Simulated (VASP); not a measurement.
# How long does r²SCAN take for EuCuBi?

The system is a crystal of composition EuCuBi. A run at the r²SCAN level (6 atoms, 7×7×3 k mesh) needed 24 min in VASP, with 1 MPI rank on an Intel Xeon.

Cell: 6 atoms, space group P6_3/mmc, edges of 4.668, 4.668 and 8.587 Å, angles of 90°, 90° and 120°, 27.01 Å³ per atom. Single points with forces, stress and populations, computed with VASP 6.6.1. Settings: spin-polarised.

| Method | Basis | k mesh | Gap (eV) | Pressure (GPa) | Net moment (μB) | Wall time | Hardware |
| --- | --- | --- | --- | --- | --- | --- | --- |
| LDA | PAW (Bi_d, Cu, Eu), 600 eV | 8×8×4 | none | −5.8 | 13.97 | 13 min | 4 MPI ranks, Intel Xeon Platinum 8375C (Ice Lake) |
| PBEsol | PAW (Bi_d, Cu, Eu), 520 eV | 7×7×3 | none | −4.0 | 13.99 | 11 min | 1 MPI rank, AMD EPYC (Zen 5) |
| r²SCAN | PAW (Bi_d, Cu, Eu), 520 eV | 7×7×3 | none | −1.9 | 14.00 | 24 min | 1 MPI rank, Intel Xeon |

No ratio to LDA is drawn for r²SCAN, since the runs differ in hardware and settings. The time of r²SCAN includes a first step with PBE, which took 7.6 min.

Each step of the r²SCAN run was launched with `mpirun -np 1 vasp_std > vasp.out`.

Each time is the wall time of a single run on a host shared with other jobs, which makes it rough. The results hold for the settings shown, and need not be converged.
